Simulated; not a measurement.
# Timings for C4H9GeNSi: HF and r²SCAN

C4H9GeNSi (SMILES [SiH3]c1[nH]cc[c]1[GeH3]) has 16 atoms, and is taken here as neutral and with spin multiplicity 1. A run at the r²SCAN-D4/def2-SVP level (165 basis functions) needed 8.1 s, on 2 threads of an Intel Xeon at 2.5 GHz (Skylake/Cascade Lake). Every run below took under ten seconds.

Neighbour distances include: Ge–C 1.93 Å, Si–C 1.87 Å, C–N 1.36 Å, C–C 1.37 to 1.41 Å. Single points, computed with an electronic-structure code. Each run used 2 threads of an Intel Xeon at 2.5 GHz (Skylake/Cascade Lake).
- r²SCAN-D4 (def2-SVP, 165 functions; no search from other starts): 8.1 s; energy −2578.40722 hartree, HOMO–LUMO gap 5.02 eV
- HF (STO-3G, 61 functions): 1.5 s; energy −2545.96250 hartree

No cost ratio is given, since the runs differ in settings.

The r²SCAN-D4/def2-SVP run was launched with `dft run input.yaml --threads 2 --pin off --max-ram 5220MiB --events-out events.jsonl --progress --plain --runs-dir runs`.

Times are wall-clock times, each measured once on a shared host, where other jobs can slow it. The times of the program are those of a development build of December 2026. Unless noted, its times include a search for a lower state from other starts. Results belong to these settings; their convergence is not shown here.
